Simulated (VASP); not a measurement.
Timings for GaSn4S3: PBE and r²SCAN

The system is a crystal of composition GaSn4S3. A run at the r²SCAN level (8 atoms, 6×6×6 k mesh) finished in 10 min in VASP, with 1 MPI rank on an AMD EPYC (Zen 5).

Cell: 8 atoms, space group Pm-3m, edges of 5.792 Å, angles of 90°, 24.29 Å³ per atom. Single points, computed with VASP 6.6.1. Settings: a 6×6×6 k mesh; no spin polarisation. Hardware for each run: 1 MPI rank on an AMD EPYC (Zen 5).

Method  Basis                        Gap (eV)  Pressure (GPa)  Wall time
PBE     PAW (Ga_d, S, Sn_d), 500 eV  none      0.0             2.0 min
r²SCAN  PAW (Ga_d, S, Sn_d), 550 eV  none      −1.6            10 min

No cost ratio is given, since the runs differ in settings. The time of r²SCAN includes a first step with PBE, which took 2.5 min.

Each step of the r²SCAN run was launched with:
    mpirun -np 1 vasp_std > vasp.out

Times are wall-clock times, each measured once on a shared host, where other jobs can slow it. Results belong to these settings; their convergence is not shown here.
